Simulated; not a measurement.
# Be31AlS32 at 2 levels of theory: results, times and hardware

The system is a supercell of composition Be31AlS32 with a charge of +1 per cell. A run at the HSE06 level (64 atoms, 1×1×1 shifted k mesh) needed 8.2 s, on one NVIDIA GB200 GPU and 8 threads of an Arm Neoverse V2. Every run below took under ten seconds.

Cell: 64 atoms, edges of 9.676 Å, angles of 90°, 14.15 Å³ per atom. Single point with forces, populations and analysis of states, computed with an electronic-structure code. Settings: plane waves to 420 eV with PAW; a 1×1×1 shifted k mesh; no spin polarisation; symmetry off. HSE06 took 8.2 s on one NVIDIA GB200 GPU and 8 threads of an Arm Neoverse V2. Result: largest force 0.167 eV/Å.

At one k point in this cell, the results of HSE06 may be off.

Starting cell: 64 atoms, edges of 9.676 Å, angles of 90°, 14.15 Å³ per atom. Its atoms' positions may differ from those above. Relaxation of the atoms, run with an electronic-structure code. Further output: populations. Settings: plane waves to 420 eV with PAW; a 1×1×1 shifted k mesh; no spin polarisation; symmetry off. PBEsol took 3.2 s on one NVIDIA GB200 GPU and 8 threads of an Arm Neoverse V2. Result: gap 3.69 eV.

The HSE06 run was launched with `dft run in.yaml --threads 8 --pin off --max-ram 118750MiB --runs-dir r --events-out ev --progress --plain --backend cuda --devices 0, --max-vram 170GiB`.

Times are wall-clock times, each measured once on a shared host, where other jobs can slow it. Other jobs may have used the GPU too. The times of the program are those of a development build of December 2026. Gaps lie between the cell's highest filled and lowest empty level on the k mesh. The results hold for the settings shown, and need not be converged.
